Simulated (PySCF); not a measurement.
# C6H11F3: results and run times by method

C6H11F3 (SMILES CC(F)CC(F)C(C)F) has 20 atoms, and is taken here as neutral and with spin multiplicity 1. An NMR calculation at the PBE0/pcSseg-1 level (208 basis functions) needed 51 s in PySCF, on 1 thread of an Intel Xeon Platinum 8488C (Sapphire Rapids). Every run below took under a minute.

Neighbour distances: C–F 1.38 to 1.39 Å, C–C 1.52 to 1.53 Å, C–H 1.08 to 1.10 Å. NMR calculation, run with PySCF 2.14.0 (with in-house routines). Settings: pcSseg-1 (208 functions); density fitting; continuum solvent, water. PBE0 took 51 s on 1 thread of an Intel Xeon Platinum 8488C (Sapphire Rapids). Result: mean C shielding 125.2 ppm, mean H shielding 29.09 ppm, HOMO–LUMO gap 10.61 eV.

The geometry is the same as above. Single point, run with PySCF 2.14.0 (with in-house routines). Settings: pcseg-1 (181 functions); density fitting. HF took 4.2 s on 1 thread of an Intel Xeon Platinum 8488C (Sapphire Rapids). Result: energy −531.78044 hartree, HOMO–LUMO gap 17.09 eV, dipole 3.61 D.

Each time is the wall time of a single run on a host shared with other jobs, which makes it rough. Results belong to these settings; their convergence is not shown here.
